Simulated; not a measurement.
# What r²SCAN0 and PBE0 cost for CH4BF2In

CH4BF2In has 9 atoms, and is taken here as neutral and with spin multiplicity 3, which need not be its ground state. A run at the PBE0/def2-TZVPD level (246 basis functions) needed 94 s, on 2 threads of an Intel Xeon at 2.5 GHz (Skylake/Cascade Lake).

Neighbour distances include: In–C 2.20 Å, B–F 1.33 Å, B–C 1.53 Å, In–H 1.73 Å. Single point, run with an electronic-structure code. Settings: def2-TZVPD (246 functions); unrestricted; core potential. PBE0 took 94 s on 2 threads of an Intel Xeon at 2.5 GHz (Skylake/Cascade Lake). Result: energy −454.97235 hartree.

Another geometry was used too. Neighbour distances include: In–C 2.23 Å, B–F 1.39 Å, B–C 1.39 Å, In–H 1.76 to 1.87 Å. The geometry need not be a minimum. Single point with forces, run with an electronic-structure code. Settings: def2-TZVP (198 functions); unrestricted; density fitting; core potential. r²SCAN0-D3(BJ)-ATM took 13 s on 4 threads of an Arm Neoverse V2. Result: energy −455.08638 hartree, dipole 2.28 D.

The PBE0/def2-TZVPD run was launched with `dft run input.yaml --threads 2 --pin off --max-ram 4350MiB --events-out events.jsonl --progress --plain --runs-dir runs`.

Times are wall-clock times, each measured once on a shared host, where other jobs can slow it. The program was a development build of December 2026, and later builds may differ in speed. Unless noted, its times include a search for a lower state from other starts. The results hold for the settings shown, and need not be converged.
